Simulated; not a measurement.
# What PBE and r²SCAN cost for Ag2HgGeSe4

The system is a crystal of composition Ag2HgGeSe4. A run at the r²SCAN level (8 atoms, 6×6×6 k mesh) needed 71 s, on 2 threads of an Arm Neoverse V1. Every run below took under ten minutes.

Cell: 8 atoms, space group I-42m, edges of 7.368 Å, angles of 132.6°, 132.6° and 69.3°, 26.60 Å³ per atom. Single points with forces, stress and bands on a path, computed with an electronic-structure code. Settings: a 6×6×6 k mesh; no spin polarisation. Hardware for each run: 2 threads of an Arm Neoverse V1.
- PBE (plane waves to 420 eV with PAW): 37 s; no gap, pressure 1.8 GPa, largest force 0.250 eV/Å
- r²SCAN (plane waves to 500 eV with PAW): 71 s; no gap, pressure 0.0 GPa, largest force 0.003 eV/Å

No cost ratio is given, since the runs differ in settings.

Starting cell: 8 atoms, space group I-42m, edges of 7.251 Å, angles of 131.9°, 131.9° and 70.3°, 25.84 Å³ per atom. Relaxation of cell and atoms, computed with an electronic-structure code. Further output: fields on a grid. Settings: plane waves to 500 eV with PAW; a 6×6×6 k mesh; no spin polarisation. r²SCAN+rVV10 took 6.9 min on 4 threads of an Intel Xeon at 2.5 GHz (Skylake/Cascade Lake). Result: relaxed volume 26.11 Å³/atom, no gap.

The r²SCAN run was launched with `dft run input.yaml --threads 2 --pin off --max-ram 3686MiB --backend cpu --events-out ev --progress --plain --runs-dir out`.

Each time is the wall time of a single run on a shared host, where other jobs can slow it. The times of the program are those of a development build of December 2026. Results belong to these settings; their convergence is not shown here.
